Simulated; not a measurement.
# How long does CCSDT(Q) take for AsH4?

AsH4 has 5 atoms, and is taken here as neutral and with spin multiplicity 2. A run at the CCSDT(Q)/aug-cc-pVTZ level (151 basis functions) finished in 66 s, on one NVIDIA H100 GPU and 2 threads of an AMD EPYC 7R13 (Zen 3). Every run below took under five minutes.

Neighbour distances: As–H 1.67 Å. Single points, computed with an electronic-structure code. Settings: aug-cc-pVTZ (151 functions); unrestricted.

| Method | Energy (hartree) | Correlation energy (hartree) | Wall time | Hardware | Notes |
| --- | --- | --- | --- | --- | --- |
| PBE | −2237.82570 | – | 9.5 s | 1 × NVIDIA H100 + 2 threads, AMD EPYC 7R13 (Zen 3) |  |
| r²SCAN | −2238.15528 | – | 11 s | 1 × NVIDIA H100 + 2 threads, AMD EPYC 7R13 (Zen 3) |  |
| HF | −2236.40314 | – | 7.5 s | 1 thread, AMD EPYC 7R13 (Zen 3) |  |
| B3LYP | −2238.21642 | – | 7.0 s | 1 × NVIDIA H100 + 2 threads, AMD EPYC 7R13 (Zen 3) |  |
| PBE0 | −2237.88929 | – | 10 s | 1 × NVIDIA H100 + 2 threads, AMD EPYC 7R13 (Zen 3) |  |
| ωB97M-V | −2238.01372 | – | 6.0 s | 1 × NVIDIA H100 + 2 threads, AMD EPYC 7R13 (Zen 3) |  |
| B2PLYP | −2237.74099 | – | 8.5 s | 1 × NVIDIA H100 + 2 threads, AMD EPYC 7R13 (Zen 3) | 14 frozen orbitals |
| RPA@PBE | −2236.75313 | −0.37753 | 12 s | 1 × NVIDIA H100 + 2 threads, AMD EPYC 7R13 (Zen 3) | 14 frozen orbitals |
| CCSD(T) | −2236.62566 | −0.22248 | 6.0 s | 1 × NVIDIA H100 + 2 threads, AMD EPYC 7R13 (Zen 3) | 14 frozen orbitals |
| CCSDT(Q) | −2236.62739 | −0.22422 | 66 s | 1 × NVIDIA H100 + 2 threads, AMD EPYC 7R13 (Zen 3) | 14 frozen orbitals |

No ratio to PBE is drawn for the higher levels, because of searches for a lower state. CCSDT(Q) lies 1.73 millihartree below CCSD(T).

The CCSDT(Q) run was launched with `dft run in.yaml --threads 2 --pin off --events-out ev --progress --plain --max-ram 24576MiB --backend cuda --devices 0, --max-vram 18GiB`.

Times are wall-clock times, each measured once on a shared host, where other jobs can slow it. Other jobs may have used the GPU too. The times of the program are those of a development build of December 2026. Unless noted, its times include a search for a lower state from other starts. The results hold for the settings shown, and need not be converged.
